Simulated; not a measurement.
# CH3BrF at 11 levels of theory: results, times and hardware

CH3BrF (SMILES CF.[Br-]) has 6 atoms, and is taken here with a charge of −1 and with spin multiplicity 1. A run at the CCSD(T)/def2-TZVPPD level (185 basis functions) took 64 s, on 4 threads of an Arm Neoverse V1.

Neighbour distances: C–F 1.40 Å, C–H 1.09 Å. No bond of normal length joins Br and CH3F, which come within 3.21 Å. Single points, computed with an electronic-structure code. Hardware for each run: 4 threads of an Arm Neoverse V1.

| Method | Basis | Energy (hartree) | Correlation energy (hartree) | HOMO–LUMO gap (eV) | Wall time | Notes |
| --- | --- | --- | --- | --- | --- | --- |
| PBE-D4 | def2-TZVPPD (185 functions) | −2713.51434 | – | – | 2.9 s |  |
| revPBE-D4 | def2-TZVPPD (185 functions) | −2713.79290 | – | – | 1.6 s |  |
| B97M-V | def2-TZVPPD (185 functions) | −2713.55208 | – | – | 6.5 s |  |
| r²SCAN-D4 | def2-TZVPPD (185 functions) | −2713.96972 | – | – | 3.6 s |  |
| HF | STO-3G (31 functions) | −2681.70724 | – | – | 0.21 s |  |
| B3LYP-D4 | def2-TZVPPD (185 functions) | −2714.09678 | – | – | 3.3 s |  |
| HSE06-D4 | def2-TZVPPD (185 functions) | −2713.60746 | – | – | 3.7 s |  |
| PBE0-D4 | def2-TZVPPD (185 functions) | −2713.60997 | – | 5.06 | 3.8 s |  |
| B2PLYP | def2-TZVPPD (185 functions) | −2713.58080 | – | – | 4.7 s | 11 frozen orbitals |
| MP2 | def2-QZVPPD (326 functions) | −2712.73132 | −1.07717 | – | 16 s | 11 frozen orbitals |
| CCSD(T) | def2-TZVPPD (185 functions) | −2712.36860 | −0.76885 | – | 64 s | 11 frozen orbitals |

With matching settings and hardware, PBE0-D4/def2-TZVPPD took about 2.4 times as long as revPBE-D4/def2-TZVPPD, B2PLYP/def2-TZVPPD about 2.9 times and CCSD(T)/def2-TZVPPD about 40 times. No ratio to revPBE-D4/def2-TZVPPD is drawn for MP2/def2-QZVPPD, since the runs differ in settings.

The CCSD(T)/def2-TZVPPD run was launched with `dft run in.yaml --threads 4 --pin off --events-out ev --progress --plain --max-ram 9574MiB`.

Times are wall-clock times, each measured once on a host shared with other jobs, which makes it rough. The program was a development build of December 2026, and later builds may differ in speed. Unless noted, its times include a search for a lower state from other starts. Results belong to these settings; their convergence is not shown here.
